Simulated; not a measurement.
How long does HSE06 take for Cd16Si16AsP31?

The system is a supercell of composition Cd16Si16AsP31 with a charge of +1 per cell. A run at the HSE06 level (64 atoms, 1×1×1 shifted k mesh) finished in 42 s, on one NVIDIA GB200 GPU and 8 threads of an Arm Neoverse V2. Every run below took under a minute.

Cell: 64 atoms, edges of 11.289, 11.289 and 10.501 Å, angles of 90°, 20.91 Å³ per atom. Single points with forces, populations and analysis of states, computed with an electronic-structure code. Settings: a 1×1×1 shifted k mesh; spin-polarised; symmetry off. Each one ran with one NVIDIA GB200 GPU and 8 threads of an Arm Neoverse V2.

Method  Basis        Gap (eV)  Largest force (eV/Å)  Net moment (μB)  Wall time
r²SCAN  PAW, 500 eV  0.09      0.219                 0.98             7.4 s
HSE06   PAW, 420 eV  –         0.292                 –                42 s

No cost ratio is given, since the runs differ in settings. At one k point in this cell, the results of HSE06 may be off.

The HSE06 run was launched with:
    dft run in.yaml --threads 8 --pin off --max-ram 118750MiB --runs-dir r --events-out ev --progress --plain --backend cuda --devices 0, --max-vram 170GiB

Each time is the wall time of a single run on a shared host, where other jobs can slow it. Other jobs may have used the GPU too. The program was a development build of December 2026, and later builds may differ in speed. With spin, its times can include a search for a lower state. Gaps lie between the cell's highest filled and lowest empty level on the k mesh. Results belong to these settings; their convergence is not shown here.
